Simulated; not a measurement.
# Timings for InAlSiNH3: PBE0, CCSD(T) and more

InAlSiNH3 has 7 atoms, and is taken here as neutral and with spin multiplicity 1. A run at the CCSD(T)/def2-SVP level (91 basis functions) took 19 s, on 1 thread of an AMD EPYC (Zen 3). Every run below took under a minute.

Neighbour distances: In–Al 2.89 Å, Si–N 1.60 Å, Al–N 1.87 Å, Al–H 1.59 to 1.69 Å. Single points, computed with an electronic-structure code. Settings: core potential. Hardware for each run: 1 thread of an AMD EPYC (Zen 3).
- PBE0 (def2-TZVPD, 206 functions; also forces): 31 s; energy −778.37772 hartree, HOMO–LUMO gap 5.48 eV, dipole 3.59 D
- MP2 (def2-TZVPP, 207 functions; 15 frozen orbitals): 24 s; energy −777.00128 hartree, correlation energy −0.67771 hartree
- CCSD(T) (def2-SVP, 91 functions; 15 frozen orbitals): 19 s; energy −776.52251 hartree, correlation energy −0.45731 hartree

No ratio to PBE0/def2-TZVPD is drawn for MP2/def2-TZVPP or CCSD(T)/def2-SVP, since the runs differ in settings.

The CCSD(T)/def2-SVP run was launched with `dft run input.yaml --threads 1 --pin off --max-ram 2610MiB --events-out events.jsonl --progress --plain --runs-dir runs`.

Each time is the wall time of a single run on a host shared with other jobs, which makes it rough. The program was a development build of December 2026, and later builds may differ in speed. Unless noted, its times include a search for a lower state from other starts. Results belong to these settings; their convergence is not shown here.
